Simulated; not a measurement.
How long does RPA@PBE take for Re4?

Re4 has 4 atoms, and is taken here with a charge of −1 and with spin multiplicity 2. A run at the RPA@PBE/def2-TZVPD level (172 basis functions) needed 22 s, on 4 threads of an Arm Neoverse V2, building on an earlier run. Every run below took under five minutes.

Neighbour distances: Re–Re 2.28 to 3.23 Å. Single points, run with an electronic-structure code. Settings: def2-TZVPD (172 functions); unrestricted; no search from other starts; core potential; started from an earlier run. Hardware for each run: 4 threads of an Arm Neoverse V2.

Method        Energy (hartree)  Correlation energy (hartree)  Wall time  Notes
PBE-D4        −313.35809        –                             24 s
B97M-V        −313.01726        –                             2.3 min
r²SCAN-D4     −313.26302        –                             58 s
CAM-B3LYP-D4  −312.77331        –                             38 s
PBE0-D4       −313.02472        –                             44 s
r²SCANh-D4    −313.13523        –                             70 s
PBE-QIDH      −312.41899        –                             97 s       no frozen orbitals; also forces
MP2           −311.50252        −1.59544                      25 s       no frozen orbitals
RPA@PBE       −312.06714        −2.53661                      22 s       no frozen orbitals

No ratio to PBE-D4 is drawn for the higher levels, because of different settings or a start from an earlier run. The highest filled level lies above zero in at least one run, where the extra charge is then held only by the finite basis. ⟨S²⟩ of the unrestricted determinant reaches 7.29, against 0.75 for a pure spin state.

The RPA@PBE run was launched with:
    dft run in.yaml --threads 4 --pin off --events-out ev --progress --plain --max-ram 3916MiB

Each time is the wall time of a single run on a host shared with other jobs, which makes it rough. The times of the program are those of a development build of December 2026. Results belong to these settings; their convergence is not shown here.
